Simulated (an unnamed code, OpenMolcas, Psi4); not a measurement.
GeH4O2: results and run times by method

GeH4O2 (SMILES [OH][GeH2][OH]) has 7 atoms, and is taken here as neutral and with spin multiplicity 3, which need not be its ground state. A run at the CCSD(T)/cc-pVDZ level (75 basis functions) finished in 82 s in the unnamed code, on 1 thread of an Arm Neoverse V2.

Neighbour distances: Ge–O 1.77 to 1.78 Å, Ge–H 1.52 to 1.54 Å, O–H 0.96 Å. Single points, run with the unnamed code. Settings: cc-pVDZ (75 functions); unrestricted. Each one ran with 1 thread of an Arm Neoverse V2.

Method    Energy (hartree)  Correlation energy (hartree)  Wall time  Notes
SVWN5     −2225.36668       –                             12 s
revPBE    −2229.40595       –                             21 s
r²SCAN    −2229.52431       –                             51 s
HF        −2227.18357       –                             12 s
B3LYP     −2229.65127       –                             27 s
PBE0      −2229.17833       –                             25 s
ωB97M-V   −2229.42061       –                             1.8 min
B2PLYP    −2229.04883       –                             26 s       11 frozen orbitals
MP2       −2227.64554       −0.46197                      27 s       11 frozen orbitals
RPA@PBE0  −2227.85614       −0.72971                      39 s       11 frozen orbitals
CCSD(T)   −2227.69330       −0.50973                      82 s       11 frozen orbitals

No ratio to SVWN5 is drawn for the higher levels, because of different settings or searches for a lower state. MP2 gives 91 % of the correlation energy of CCSD(T).

The geometry is the same as above. Single points, computed with Psi4 1.11. Settings: cc-pVDZ (75 functions); unrestricted.

Method   Energy (hartree)  Correlation energy (hartree)  Dipole (D)  Notes
PBE      −2229.13806       –                             1.36        also forces
r²SCAN   −2229.52415       –                             1.36        also forces
HF       −2227.18357       –                             1.52        also forces
ωB97M-V  −2229.42061       –                             1.31
B2PLYP   −2229.04885       –                             –           11 frozen orbitals; density fitting for correlation
MP2      −2227.64554       −0.46197                      –           11 frozen orbitals
MP3      −2227.66864       −0.48508                      –           11 frozen orbitals
CCSD     −2227.68095       −0.49739                      –           11 frozen orbitals

MP2 gives 93 % of the correlation energy of CCSD.

The geometry is the same as above. Single points, computed with OpenMolcas 26.06. Settings: cc-pVDZ (75 functions). Each run used 1 thread of an Intel Xeon Platinum 8259CL (Cascade Lake).

Method   Energy (hartree)  Dipole (D)  Notes
PBE      −2229.13806       1.36        unrestricted
r²SCAN   −2229.52420       1.36        unrestricted
HF       −2227.18357       1.52        unrestricted
PBE0     −2229.17733       1.01        unrestricted
CCSD(T)  −2227.69325       –           11 frozen orbitals; restricted open-shell

The CCSD(T) (unnamed code) run was launched with:
    dft run in.yaml --threads 1 --pin off --max-ram 3480MiB --events-out events.jsonl --progress --plain --runs-dir runs

Times are wall-clock times, each measured once on a shared host, where other jobs can slow it. The unnamed code was a development build of December 2026, and later builds may differ in speed. Unless noted, its times include a search for a lower state from other starts. The results hold for the settings shown, and need not be converged.
